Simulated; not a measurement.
# What r²SCAN and CCSD(T) cost for Si2H5S

Si2H5S (SMILES [SiH3][SiH]=[SH+]) has 8 atoms, and is taken here with a charge of +1 and with spin multiplicity 1. A run at the CCSD(T)/def2-TZVP level (141 basis functions) took 21 s, on 1 thread of an AMD EPYC (Zen 3). Every run below took under a minute.

Neighbour distances: Si–S 2.11 Å, Si–Si 2.38 Å, S–H 1.34 Å, Si–H 1.46 to 1.47 Å. Single points, run with an electronic-structure code. Each one ran with 1 thread of an AMD EPYC (Zen 3).

| Method | Basis | Energy (hartree) | Wall time | Notes |
| --- | --- | --- | --- | --- |
| r²SCAN-D4 | def2-SVP (79 functions) | −979.50716 | 4.5 s | no search from other starts |
| HF | STO-3G (32 functions) | −967.12930 | 0.63 s |  |

No cost ratio is given, since the runs differ in settings.

Another geometry was used too. Neighbour distances: Si–S 2.05 Å, Si–Si 2.37 Å, S–H 1.36 Å, Si–H 1.48 to 1.49 Å. Single point, run with an electronic-structure code. Settings: def2-TZVP (141 functions). CCSD(T) (15 frozen orbitals) took 21 s on 1 thread of an AMD EPYC (Zen 3). Result: energy −978.54621 hartree, correlation energy −0.45729 hartree.

The CCSD(T)/def2-TZVP run was launched with `dft run input.yaml --threads 1 --pin off --max-ram 2610MiB --events-out events.jsonl --progress --plain --runs-dir runs`.

Each time is the wall time of a single run on a shared host, where other jobs can slow it. The program was a development build of December 2026, and later builds may differ in speed. Unless noted, its times include a search for a lower state from other starts. The results hold for the settings shown, and need not be converged.
